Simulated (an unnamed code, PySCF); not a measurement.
What CCSD(T) cost for C6H9P

C6H9P (SMILES Cc1cc[pH]c1C) has 16 atoms, and is taken here as neutral and with spin multiplicity 1. A run at the CCSD(T)/def2-SVP level (147 basis functions) took 32 s in the unnamed code, on 4 threads of an Arm Neoverse V1.

Neighbour distances: C–P 1.80 to 1.82 Å, C–C 1.34 to 1.49 Å, P–H 1.40 Å, C–H 1.08 to 1.09 Å. NMR calculations, computed with PySCF 2.14.0 (with in-house routines). Settings: density fitting.

Method  Basis                     Mean C shielding (ppm)  Mean H shielding (ppm)  HOMO–LUMO gap (eV)  Notes
OLYP    6-31G* (120 functions)    100.9                   29.07                   3.55
PBE0    pcSseg-1 (171 functions)  83.7                    28.13                   5.41                also field gradients

Another geometry was used too. Neighbour distances: C–P 1.82 to 1.83 Å, C–C 1.36 to 1.50 Å, P–H 1.43 Å, C–H 1.09 to 1.10 Å. Single points, run with the unnamed code. Each one ran with 4 threads of an Arm Neoverse V1.

Method   Basis                       Energy (hartree)  Correlation energy (hartree)  Wall time  Notes
MP2      def2-TZVPP (354 functions)  −574.38548        −1.13780                      12 s       11 frozen orbitals
CCSD(T)  def2-SVP (147 functions)    −573.91571        −1.03927                      32 s       11 frozen orbitals

No ratio is drawn from the two times, since the runs differ in settings.

Another geometry was used too. Neighbour distances: C–P 1.80 to 1.82 Å, C–C 1.34 to 1.50 Å, P–H 1.40 Å, C–H 1.08 to 1.09 Å. Single point, run with the unnamed code. Settings: def2-SVP (147 functions); no search from other starts. r²SCAN-D4 took 2.1 s on 4 threads of an Arm Neoverse V1. Result: energy −574.93347 hartree.

The CCSD(T)/def2-SVP run was launched with:
    dft run input.yaml --threads 4 --pin off --max-ram 7830MiB --events-out events.jsonl --progress --plain --runs-dir runs

Each time is the wall time of a single run on a host shared with other jobs, which makes it rough. The times of the unnamed code are those of a development build of December 2026. Unless noted, its times include a search for a lower state from other starts. Results belong to these settings; their convergence is not shown here.
